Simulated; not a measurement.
How long does PBE0 take for C8H21GaS?

C8H21GaS has 31 atoms, and is taken here as neutral and with spin multiplicity 3, which need not be its ground state. A run at the PBE0-D4/def2-SVP level (267 basis functions) finished in 36 s, on 4 threads of an Arm Neoverse V1. Every run below took under a minute.

Neighbour distances include: Ga–S 2.58 Å, Ga–C 2.02 Å, C–S 1.82 Å, C–C 1.53 to 1.54 Å. Single points, run with an electronic-structure code. Settings: def2-SVP (267 functions); unrestricted; no search from other starts. Hardware for each run: 4 threads of an Arm Neoverse V1.

Method     Energy (hartree)  Wall time  Notes
PBE-D4     −2638.84326       38 s       started from an earlier run
r²SCAN-D4  −2639.50323       38 s       started from an earlier run
PBE0-D4    −2638.97105       36 s

No ratio to PBE-D4 is drawn for r²SCAN-D4 or PBE0-D4, because of different settings or a start from an earlier run.

The PBE0-D4 run was launched with:
    dft run in.yaml --threads 4 --pin off --events-out ev --progress --plain --max-ram 6963MiB

Each time is the wall time of a single run on a shared host, where other jobs can slow it. The times of the program are those of a development build of December 2026. Results belong to these settings; their convergence is not shown here.
